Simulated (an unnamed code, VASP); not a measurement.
# How long does HSE06 take for Cs8Ag4Bi3SbBr24?

The system is a periodic cell of composition Cs8Ag4Bi3SbBr24. A run at the HSE06 level (40 atoms, 1×1×1 k mesh) finished in 45 s in the unnamed code, on 8 threads of an Intel Xeon Platinum 8488C (Sapphire Rapids).

Cell: 40 atoms, space group Pm-3m, edges of 11.163 Å, angles of 90°, 34.78 Å³ per atom. Single points, run with the unnamed code.
- PBE (plane waves to 420 eV with PAW; 2×2×2 mesh; no spin polarisation): 5.0 s on 16 threads of an Intel Xeon 6975P-C (Granite Rapids); gap 0.91 eV
- r²SCAN+SOC (plane waves to 500 eV with fully relativistic PAW; 2×2×2 mesh; noncollinear spin; also fields on a grid): 5.2 min on 8 threads of an Intel Xeon Platinum 8488C (Sapphire Rapids); gap 0.92 eV
- HSE06 (plane waves to 420 eV with PAW; 1×1×1 mesh; no spin polarisation): 45 s on 8 threads of an Intel Xeon Platinum 8488C (Sapphire Rapids); gap 2.63 eV

No ratio to PBE is drawn for r²SCAN+SOC or HSE06, since the runs differ in hardware and settings.

The cell is the same as above. Single points with forces and stress, computed with VASP 6.6.1. Settings: no spin polarisation.
- PBE (plane waves to 500 eV with PAW (Ag, Bi_d, Br, Cs_sv, Sb); 2×2×2 mesh; also fields on a grid): gap 0.91 eV, pressure 1.9 GPa, largest force 0.043 eV/Å
- HSE06 (plane waves to 400 eV with PAW (Ag, Bi_d, Br, Cs_sv, Sb); 1×1×1 mesh; PRECFOCK = Fast): gap 2.64 eV, pressure 2.0 GPa, largest force 0.649 eV/Å

The HSE06 (unnamed code) run was launched with `dft run input.yaml --threads 8 --pin off --max-ram 40960MiB --backend cpu --events-out ev --progress --plain --runs-dir out`.

Times are wall-clock times, each measured once on a host shared with other jobs, which makes it rough. The unnamed code was a development build of December 2026, and later builds may differ in speed. With spin, its times can include a search for a lower state. Gaps are read on the k mesh, which can miss the band edges. Results belong to these settings; their convergence is not shown here.
